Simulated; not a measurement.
Si2H4O2Cl2 at 8 levels of theory: results, times and hardware

Si2H4O2Cl2 (SMILES O[SiH](O)[SiH](Cl)Cl) has 10 atoms, and is taken here as neutral and with spin multiplicity 1. A run at the CCSD(T)/def2-TZVPP level (286 basis functions) finished in 10 s, on one NVIDIA H100 GPU and 2 threads of an AMD EPYC 7R13 (Zen 3). Every run below took under a minute.

Neighbour distances include: Si–Cl 2.05 to 2.06 Å, Si–Si 2.34 Å, Si–O 1.63 to 1.64 Å, Si–H 1.48 to 1.49 Å. Single points, computed with an electronic-structure code. Each run used one NVIDIA H100 GPU and 2 threads of an AMD EPYC 7R13 (Zen 3).

Method     Basis                       Energy (hartree)  Correlation energy (hartree)  HOMO–LUMO gap (eV)  Dipole (D)  Wall time  Notes
PBE-D4     def2-TZVPP (286 functions)  −1651.73758       –                             5.12                2.43        6.0 s      also forces
r²SCAN-D4  def2-TZVPP (286 functions)  −1652.38424       –                             5.71                2.48        5.5 s      also forces
PBE0-D4    def2-TZVPP (286 functions)  −1651.86818       –                             7.23                –           6.0 s
ωB97M-V    def2-TZVPP (286 functions)  −1652.43710       –                             11.05               2.49        10 s       also forces
ωB97X-V    def2-TZVPP (286 functions)  −1652.28582       –                             11.58               –           9.0 s
B2PLYP     def2-TZVPP (286 functions)  −1651.97027       –                             –                   –           4.2 s      22 frozen orbitals
MP2        def2-QZVPP (514 functions)  −1650.49302       −1.18830                      –                   –           7.5 s      22 frozen orbitals
CCSD(T)    def2-TZVPP (286 functions)  −1650.44238       −1.18896                      –                   –           10 s       22 frozen orbitals

No ratio to PBE-D4/def2-TZVPP is drawn for the higher levels, because of different settings or a GPU on a shared host.

The CCSD(T)/def2-TZVPP run was launched with:
    dft run in.yaml --threads 2 --pin off --events-out ev --progress --plain --max-ram 22528MiB --backend cuda --devices 0, --max-vram 18GiB

Times are wall-clock times, each measured once on a shared host, where other jobs can slow it. Other jobs may have used the GPU too. The times of the program are those of a development build of December 2026. Unless noted, its times include a search for a lower state from other starts. The results hold for the settings shown, and need not be converged.
